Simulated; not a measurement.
# What r²SCAN and CCSD(T) cost for AlSiH2OCl

AlSiH2OCl (SMILES [SiH][O][AlH][Cl]) has 6 atoms, and is taken here as neutral and with spin multiplicity 1. A run at the CCSD(T)/def2-TZVP level (154 basis functions) needed 62 s, on 1 thread of an Arm Neoverse N1. Every run below took under five minutes.

Neighbour distances include: Al–Cl 2.03 Å, Si–O 1.64 Å, Al–O 1.66 Å, Si–H 1.50 Å. Single points, run with an electronic-structure code. Each run used 1 thread of an Arm Neoverse N1.

| Method | Basis | Energy (hartree) | HOMO–LUMO gap (eV) | Wall time | Notes |
| --- | --- | --- | --- | --- | --- |
| r²SCAN-D4 | def2-SVP (78 functions) | −1068.15734 | 2.59 | 4.2 s | no search from other starts |
| HF | STO-3G (34 functions) | −1054.31154 | – | 0.32 s |  |

No cost ratio is given, since the runs differ in settings.

Another geometry was used too. Neighbour distances include: Al–Cl 2.10 Å, Si–O 1.66 Å, Al–O 1.70 Å, Si–H 1.55 Å. Single point, run with an electronic-structure code. Settings: def2-TZVP (154 functions). CCSD(T) (16 frozen orbitals) took 62 s on 1 thread of an Arm Neoverse N1. Result: energy −1067.21925 hartree, correlation energy −0.64892 hartree.

The CCSD(T)/def2-TZVP run was launched with `dft run input.yaml --threads 1 --pin off --max-ram 2610MiB --events-out events.jsonl --progress --plain --runs-dir runs`.

Times are wall-clock times, each measured once on a shared host, where other jobs can slow it. The times of the program are those of a development build of December 2026. Unless noted, its times include a search for a lower state from other starts. The results hold for the settings shown, and need not be converged.
